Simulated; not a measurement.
# Zn16SO15 at 4 levels of theory: results, times and hardware

The system is a supercell of composition Zn16SO15 with a charge of −1 per cell. A run at the HSE06 level (32 atoms, 1×1×1 shifted k mesh) needed 2.8 min, on 8 threads of an Intel Xeon at 2.5 GHz (Skylake/Cascade Lake), building on an earlier run. Every run below took under five minutes.

Cell: 32 atoms, edges of 6.560, 6.560 and 10.588 Å, angles of 90°, 90° and 120°, 12.33 Å³ per atom. Single points with forces, run with an electronic-structure code. Settings: a 1×1×1 shifted k mesh; spin-polarised; total moment held. Each run used 8 threads of an Intel Xeon at 2.5 GHz (Skylake/Cascade Lake).

| Method | Basis | Gap (eV) | Largest force (eV/Å) | Net moment (μB) | Wall time | Notes |
| --- | --- | --- | --- | --- | --- | --- |
| LDA | PAW (an earlier set), 420 eV | 0.08 | 0.116 | 1.00 | 12 s |  |
| PBE | PAW (an earlier set), 550 eV | 0.12 | 0.018 | 1.00 | 16 s |  |
| r²SCAN | PAW (an earlier set), 500 eV | 0.15 | 0.098 | 1.00 | 23 s |  |
| HSE06 | PAW (an earlier set), 420 eV | 0.61 | 0.125 | 1.00 | 2.8 min | started from an earlier run; also populations, field gradients and analysis of states |

No ratio to PBE is drawn for r²SCAN or HSE06, since the runs differ in settings. From LDA to HSE06 the gap goes from 0.08 to 0.61 eV. At one k point in this cell, the results of HSE06 may be off.

The HSE06 run was launched with `dft run input.yaml --threads 8 --pin off --max-ram 19783MiB --backend cpu --events-out ev --progress --plain --runs-dir out`.

Times are wall-clock times, each measured once on a shared host, where other jobs can slow it. The program was a development build of December 2026, and later builds may differ in speed. With spin, its times can include a search for a lower state. Gaps lie between the cell's highest filled and lowest empty level on the k mesh. The 1×1×1 mesh is coarse, and a denser one would cost more. Results belong to these settings; their convergence is not shown here.
